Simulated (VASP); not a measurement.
# Be5: results and run times by method

The system is a slab of composition Be5. A run at the r²SCAN level (5 atoms, 5×8×1 k mesh) needed 2.1 min in VASP, with 1 MPI rank on an Intel Xeon. Every run below took under ten minutes.

Starting cell: 5 atoms, edges of 2.261, 2.261 and 23.138 Å, angles of 90°, 90° and 120°. Relaxation of the atoms, computed with VASP 6.6.1. Settings: plane waves to 520 eV with PAW (Be); a 21×21×1 k mesh; no spin polarisation. PBE took 5.6 min with 1 MPI rank on an Intel Xeon Platinum 8259CL (Cascade Lake). Result: no gap.

Another structure of this composition: 5 atoms, edges of 3.544, 2.170 and 19.093 Å, angles of 90°. Single point with forces and stress, run with VASP 6.6.1. Settings: plane waves to 580 eV with PAW (Be); a 5×8×1 k mesh; no spin polarisation. r²SCAN took 2.1 min with 1 MPI rank on an Intel Xeon. Result: no gap, largest force 0.795 eV/Å.

The forces show that the atoms are well away from equilibrium. The time of r²SCAN includes a first step with PBE, which took 41 s.

Each step of the r²SCAN run was launched with `mpirun -np 1 vasp_std > vasp.out`.

Each time is the wall time of a single run on a shared host, where other jobs can slow it. Results belong to these settings; their convergence is not shown here.
